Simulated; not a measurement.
# BGe2H4Cl at 2 levels of theory: results, times and hardware

BGe2H4Cl (SMILES [BH2][Ge]([Cl])=[GeH2]) has 8 atoms, and is taken here as neutral and with spin multiplicity 1. A run at the r²SCAN-D4/def2-SVP level (116 basis functions) finished in 2.1 s, on 2 threads of an Arm Neoverse V2. Every run below took under ten seconds.

Neighbour distances include: Ge–Ge 2.49 Å, Ge–Cl 2.16 Å, B–Ge 2.10 Å, Ge–H 1.61 to 1.66 Å. Single points, computed with an electronic-structure code. Each run used 2 threads of an Arm Neoverse V2.
- r²SCAN-D4 (def2-SVP, 116 functions; no search from other starts): 2.1 s; energy −4640.67870 hartree
- HF (STO-3G, 54 functions): 0.30 s; energy −4584.71685 hartree

No cost ratio is given, since the runs differ in settings.

The r²SCAN-D4/def2-SVP run was launched with `dft run input.yaml --threads 2 --pin off --max-ram 4350MiB --events-out events.jsonl --progress --plain --runs-dir runs`.

Times are wall-clock times, each measured once on a shared host, where other jobs can slow it. The times of the program are those of a development build of December 2026. Unless noted, its times include a search for a lower state from other starts. Results belong to these settings; their convergence is not shown here.
